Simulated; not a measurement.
# The cost of calculations on GaSiH2

GaSiH2 has 4 atoms, and is taken here with a charge of +1 and with spin multiplicity 1. A run at the CCSD(T)/cc-pVTZ level (105 basis functions) needed 6.5 s, on 1 thread of an AMD EPYC 7R13 (Zen 3). Every run below took under a minute.

Neighbour distances: Ga–Si 2.40 Å, Ga–H 1.58 Å. Single points, run with an electronic-structure code. Settings: cc-pVTZ (105 functions). Hardware for each run: 1 thread of an AMD EPYC 7R13 (Zen 3).

| Method | Energy (hartree) | Correlation energy (hartree) | Wall time | Notes |
| --- | --- | --- | --- | --- |
| PBE | −2214.74899 | – | 23 s | unrestricted |
| r²SCAN | −2215.14929 | – | 53 s | unrestricted |
| HF | −2213.03985 | – | 14 s | unrestricted |
| B3LYP | −2215.26780 | – | 16 s | unrestricted |
| PBE0 | −2214.81464 | – | 17 s | unrestricted |
| ωB97M-V | −2215.06816 | – | 31 s | unrestricted |
| B2PLYP | −2214.65585 | – | 22 s | 19 frozen orbitals; unrestricted |
| RPA@PBE | −2213.30653 | −0.31336 | 30 s | 19 frozen orbitals; unrestricted |
| CCSD(T) | −2213.20800 | −0.18037 | 6.5 s | 19 frozen orbitals |

No ratio to PBE is drawn for the higher levels, because of different settings or searches for a lower state. ⟨S²⟩ of the unrestricted determinant reaches 0.75, against 0.00 for a pure spin state.

The CCSD(T) run was launched with `dft run in.yaml --threads 1 --pin off --events-out ev --progress --plain --max-ram 4096MiB --backend cpu`.

Each time is the wall time of a single run on a host shared with other jobs, which makes it rough. The program was a development build of December 2026, and later builds may differ in speed. Unless noted, its times include a search for a lower state from other starts. The results hold for the settings shown, and need not be converged.
